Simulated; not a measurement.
# The cost of calculations on Si24O48F

The system is a supercell of composition Si24O48F with a charge of +1 per cell. A run at the r²SCAN level (73 atoms, 1×1×1 k mesh) needed 18 s, on 8 threads of an Arm Neoverse V1. Every run below took under a minute.

Cell: 73 atoms, edges of 10.042, 10.042 and 11.019 Å, angles of 90°, 90° and 120°, 13.18 Å³ per atom. Single points with forces, computed with an electronic-structure code. Settings: a 1×1×1 k mesh; no spin polarisation. Each one ran with 8 threads of an Arm Neoverse V1.

| Method | Basis | Gap (eV) | Largest force (eV/Å) | Wall time | Notes |
| --- | --- | --- | --- | --- | --- |
| PBE | PAW (an earlier set), 420 eV | 0.03 | 0.021 | 3.7 s | started from an earlier run |
| r²SCAN | PAW (an earlier set), 500 eV | 0.03 | 0.392 | 18 s |  |

No cost ratio is given, since the runs differ in settings.

The r²SCAN run was launched with `dft run input.yaml --threads 8 --pin off --max-ram 18841MiB --backend cpu --events-out ev --progress --plain --runs-dir out`.

Each time is the wall time of a single run on a shared host, where other jobs can slow it. The times of the program are those of a development build of December 2026. Gaps lie between the cell's highest filled and lowest empty level on the k mesh. The 1×1×1 mesh is coarse, and a denser one would cost more. Results belong to these settings; their convergence is not shown here.
